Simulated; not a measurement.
# How long does CCSD(T) take for C3H9BSi?

C3H9BSi (SMILES C=CB(C)[SiH3]) has 14 atoms, and is taken here as neutral and with spin multiplicity 1. A run at the CCSD(T)/def2-TZVPP level (292 basis functions) took 3.4 min, on 4 threads of an Arm Neoverse V1. Every run below took under five minutes.

Neighbour distances include: B–Si 2.03 Å, C–C 1.34 Å, B–C 1.55 to 1.56 Å, Si–H 1.49 Å. Single points, run with an electronic-structure code. Each run used 4 threads of an Arm Neoverse V1.

| Method | Basis | Energy (hartree) | Correlation energy (hartree) | HOMO–LUMO gap (eV) | Dipole (D) | Wall time | Notes |
| --- | --- | --- | --- | --- | --- | --- | --- |
| PBE-D4 | def2-TZVPP (292 functions) | −433.73958 | – | 3.43 | 1.78 | 3.2 s | also forces |
| r²SCAN-D4 | def2-TZVPP (292 functions) | −433.97888 | – | 3.88 | 1.78 | 5.5 s | also forces |
| B3LYP-D4 | def2-TZVPP (292 functions) | −434.15490 | – | 5.17 | 1.77 | 5.5 s | also forces |
| PBE0-D4 | def2-TZVPP (292 functions) | −433.79638 | – | 5.53 | – | 3.4 s |  |
| ωB97X-V | def2-TZVPP (292 functions) | −434.01349 | – | 10.02 | – | 9.0 s |  |
| B2PLYP | def2-TZVPP (292 functions) | −433.83401 | – | – | – | 6.5 s | 9 frozen orbitals |
| MP2 | def2-QZVPP (568 functions) | −433.27949 | −0.77296 | – | – | 38 s | 9 frozen orbitals |
| CCSD(T) | def2-TZVPP (292 functions) | −433.31450 | −0.82338 | – | – | 3.4 min | 9 frozen orbitals |

At the same numerical settings on the same kind of machine, r²SCAN-D4/def2-TZVPP took about 1.7 times as long as PBE-D4/def2-TZVPP, and B3LYP-D4/def2-TZVPP about 1.7 times. No ratio to PBE-D4/def2-TZVPP is drawn for the other higher levels, since the runs differ in settings.

The CCSD(T)/def2-TZVPP run was launched with `dft run in.yaml --threads 4 --pin off --events-out ev --progress --plain --max-ram 10444MiB`.

Each time is the wall time of a single run on a host shared with other jobs, which makes it rough. The times of the program are those of a development build of December 2026. Unless noted, its times include a search for a lower state from other starts. Results belong to these settings; their convergence is not shown here.
